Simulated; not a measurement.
# What PBE and r²SCAN cost for BiBr3

The system is a crystal of composition BiBr3. A run at the r²SCAN level (4 atoms, 6×6×4 k mesh) finished in 27 s, on 1 thread of an AMD EPYC 7R43 (Zen 3).

Cell: 4 atoms, space group P4mm, edges of 5.639, 5.639 and 6.548 Å, angles of 90°, 52.05 Å³ per atom. Single points with forces and stress, computed with an electronic-structure code. Settings: a 6×6×4 k mesh; no spin polarisation. Each run used 1 thread of an AMD EPYC 7R43 (Zen 3).

| Method | Basis | Gap (eV) | Pressure (GPa) | Largest force (eV/Å) | Wall time | Notes |
| --- | --- | --- | --- | --- | --- | --- |
| PBE | PAW, 420 eV | 1.65 | 0.0 | 0.003 | 1.9 min | also bands on a path, DOS, Bader charges, populations and fields on a grid |
| r²SCAN | PAW, 500 eV | 1.94 | −0.6 | 0.165 | 27 s |  |

No cost ratio is given, since the runs differ in settings.

The r²SCAN run was launched with `dft run input.yaml --threads 1 --pin off --max-ram 2560MiB --backend cpu --events-out ev --progress --plain --runs-dir out`.

Each time is the wall time of a single run on a shared host, where other jobs can slow it. The times of the program are those of a development build of December 2026. Gaps are read on the k mesh, which can miss the band edges. Results belong to these settings; their convergence is not shown here.
